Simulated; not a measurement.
Timings for C3H9GaS: r²SCAN, CCSD(T) and more

C3H9GaS has 14 atoms, and is taken here as neutral and with spin multiplicity 1. A run at the CCSD(T)/def2-SVP level (137 basis functions) finished in 74 s, on 2 threads of an AMD EPYC (Zen 3). Every run below took under five minutes.

Neighbour distances include: Ga–S 2.68 Å, Ga–C 1.96 to 1.98 Å, C–S 1.86 Å, C–C 1.51 Å. Single points, computed with an electronic-structure code. Hardware for each run: 2 threads of an AMD EPYC (Zen 3).

Method   Basis                       Energy (hartree)  Correlation energy (hartree)  Wall time  Notes
MP2      def2-TZVPP (309 functions)  −2440.61707       −0.95163                      30 s       17 frozen orbitals
CCSD(T)  def2-SVP (137 functions)    −2440.02121       −0.87167                      74 s       17 frozen orbitals

No cost ratio is given, since the runs differ in settings.

Another geometry was used too. Neighbour distances include: Ga–S 2.56 Å, Ga–C 2.02 to 2.03 Å, C–S 1.89 Å, C–C 1.51 Å. Single point, computed with an electronic-structure code. Settings: def2-SVP (137 functions); no search from other starts. r²SCAN-D4 took 6.6 s on 2 threads of an AMD EPYC (Zen 3). Result: energy −2442.20432 hartree, HOMO–LUMO gap 5.25 eV.

The CCSD(T)/def2-SVP run was launched with:
    dft run input.yaml --threads 2 --pin off --max-ram 5220MiB --events-out events.jsonl --progress --plain --runs-dir runs

Times are wall-clock times, each measured once on a host shared with other jobs, which makes it rough. The times of the program are those of a development build of December 2026. Unless noted, its times include a search for a lower state from other starts. Results belong to these settings; their convergence is not shown here.
